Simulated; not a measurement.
# C10H11ClP2Pt at 3 levels of theory: results, times and hardware

C10H11ClP2Pt has 25 atoms, and is taken here with a charge of +1 and with spin multiplicity 2. A run at the PBE0-D4/def2-SVP level (281 basis functions) needed 99 s, on 6 threads of an AMD EPYC. Every run below took under five minutes.

Neighbour distances include: Pt–Cl 2.44 Å, Pt–P 2.26 Å, C–P 1.73 Å, C–C 1.40 to 1.41 Å. Single points, computed with an electronic-structure code. Settings: def2-SVP (281 functions); unrestricted; no search from other starts; core potential. Each run used 6 threads of an AMD EPYC.

| Method | Energy (hartree) | Wall time | Notes |
| --- | --- | --- | --- |
| PBE-D4 | −1648.19319 | 36 s | started from an earlier run |
| r²SCAN-D4 | −1648.86747 | 74 s | started from an earlier run |
| PBE0-D4 | −1648.24769 | 99 s |  |

No ratio to PBE-D4 is drawn for r²SCAN-D4 or PBE0-D4, because of different settings or a start from an earlier run.

The PBE0-D4 run was launched with `dft run in.yaml --threads 6 --pin off --events-out ev --progress --plain --max-ram 7833MiB`.

Times are wall-clock times, each measured once on a host shared with other jobs, which makes it rough. The program was a development build of December 2026, and later builds may differ in speed. Results belong to these settings; their convergence is not shown here.
